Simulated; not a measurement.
Timings for MoNH: PBE, CCSDT(Q) and more

MoNH has 3 atoms, and is taken here as neutral and with spin multiplicity 7, which need not be its ground state. A run at the CCSDT(Q)/def2-SVP level (50 basis functions) took 75 s, on 1 thread of an Arm Neoverse V1. Every run below took under five minutes.

Neighbour distances: Mo–N 2.06 Å, N–H 1.03 Å. Single points, computed with an electronic-structure code. Settings: unrestricted; core potential.

Method    Basis                       Energy (hartree)  Correlation energy (hartree)  Dipole (D)  Wall time  Hardware                                            Notes
LDA       def2-SVP (50 functions)     −122.71556        –                             –           3.2 s      1 thread, Arm Neoverse V1
PBE       def2-SVP (50 functions)     −123.28677        –                             –           7.0 s      1 thread, Arm Neoverse V1
r²SCAN    def2-SVP (50 functions)     −123.34905        –                             2.01        6.0 s      1 thread, Arm Neoverse V1                           also forces
HF        def2-SVP (50 functions)     −122.45978        –                             –           1.8 s      1 thread, Arm Neoverse V1
B3LYP     def2-SVP (50 functions)     −123.35128        –                             –           3.0 s      1 thread, Arm Neoverse V1
r²SCANh   def2-SVP (50 functions)     −123.32918        –                             –           5.5 s      1 thread, Arm Neoverse V1
ωB97M-V   def2-SVP (50 functions)     −123.21206        –                             2.58        18 s       1 thread, Arm Neoverse V1                           also forces
B2PLYP    def2-SVP (50 functions)     −123.08346        –                             –           4.4 s      1 thread, Arm Neoverse V1                           5 frozen orbitals
MP2       def2-SVP (50 functions)     −122.81419        −0.35440                      –           1.6 s      1 thread, Arm Neoverse V1                           1 frozen orbital
RPA@PBE   def2-SVP (50 functions)     −122.81948        −0.38881                      –           9.5 s      1 thread, Arm Neoverse V1                           5 frozen orbitals
CCSD(T)   def2-SVP (50 functions)     −122.69623        −0.23645                      –           16 s       1 thread, Arm Neoverse V1                           5 frozen orbitals; also forces
CCSD(T)   def2-TZVPP (101 functions)  −122.85883        −0.30529                      –           26 s       1 × NVIDIA H100 + 2 threads, AMD EPYC 7R13 (Zen 3)  5 frozen orbitals
CCSDT(Q)  def2-SVP (50 functions)     −122.69855        −0.23876                      –           75 s       1 thread, Arm Neoverse V1                           5 frozen orbitals

No ratio to PBE/def2-SVP is drawn for the higher levels, because of different hardware or settings or searches for a lower state. CCSDT(Q)/def2-SVP lies 2.32 millihartree below CCSD(T)/def2-SVP.

The CCSDT(Q)/def2-SVP run was launched with:
    dft run in.yaml --threads 1 --pin off --events-out ev --progress --plain --max-ram 2393MiB

Times are wall-clock times, each measured once on a host shared with other jobs, which makes it rough. Other jobs may have used the GPU too. The program was a development build of December 2026, and later builds may differ in speed. Unless noted, its times include a search for a lower state from other starts. The results hold for the settings shown, and need not be converged.
